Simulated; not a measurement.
# The cost of calculations on Al4B3Sb

The system is a crystal of composition Al4B3Sb. A run at the r²SCAN level (8 atoms, 10×10×4 k mesh) took 41 s, on 1 thread of an Intel Xeon Platinum 8488C (Sapphire Rapids). Every run below took under a minute.

Cell: 8 atoms, space group Pmm2, edges of 3.072, 3.260 and 11.119 Å, angles of 90°, 13.92 Å³ per atom. Single points with forces and stress, run with an electronic-structure code. Settings: no spin polarisation. Each one ran with 1 thread of an Intel Xeon Platinum 8488C (Sapphire Rapids).
- PBE (plane waves to 420 eV with PAW; 8×6×2 mesh): 8.0 s; no gap, pressure 0.0 GPa, largest force 0.183 eV/Å
- r²SCAN (plane waves to 500 eV with PAW; 10×10×4 mesh): 41 s; no gap, pressure −2.0 GPa, largest force 0.192 eV/Å

No cost ratio is given, since the runs differ in settings.

The r²SCAN run was launched with `dft run input.yaml --threads 1 --pin off --max-ram 2560MiB --backend cpu --events-out ev --progress --plain --runs-dir out`.

Each time is the wall time of a single run on a host shared with other jobs, which makes it rough. The times of the program are those of a development build of December 2026. Results belong to these settings; their convergence is not shown here.
